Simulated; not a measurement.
# How long does r²SCAN take for InGa3O3?

The system is a crystal of composition InGa3O3. A run at the r²SCAN level (7 atoms, 12×12×4 k mesh) needed 2.1 min, on 1 thread of an Intel Xeon at 2.5 GHz (Skylake/Cascade Lake).

Cell: 7 atoms, space group P3m1, edges of 3.081, 3.081 and 14.339 Å, angles of 90°, 90° and 120°, 16.84 Å³ per atom. Single points with forces and stress, computed with an electronic-structure code. Settings: no spin polarisation. Hardware for each run: 1 thread of an Intel Xeon at 2.5 GHz (Skylake/Cascade Lake).

| Method | Basis | k mesh | Gap (eV) | Pressure (GPa) | Largest force (eV/Å) | Wall time |
| --- | --- | --- | --- | --- | --- | --- |
| PBE | PAW, 420 eV | 12×12×2 | none | 0.1 | 0.021 | 32 s |
| r²SCAN | PAW, 500 eV | 12×12×4 | none | −4.5 | 0.516 | 2.1 min |

No ratio is drawn from the two times, since the runs differ in settings.

The r²SCAN run was launched with `dft run input.yaml --threads 1 --pin off --max-ram 2560MiB --backend cpu --events-out ev --progress --plain --runs-dir out`.

Each time is the wall time of a single run on a shared host, where other jobs can slow it. The program was a development build of December 2026, and later builds may differ in speed. Results belong to these settings; their convergence is not shown here.
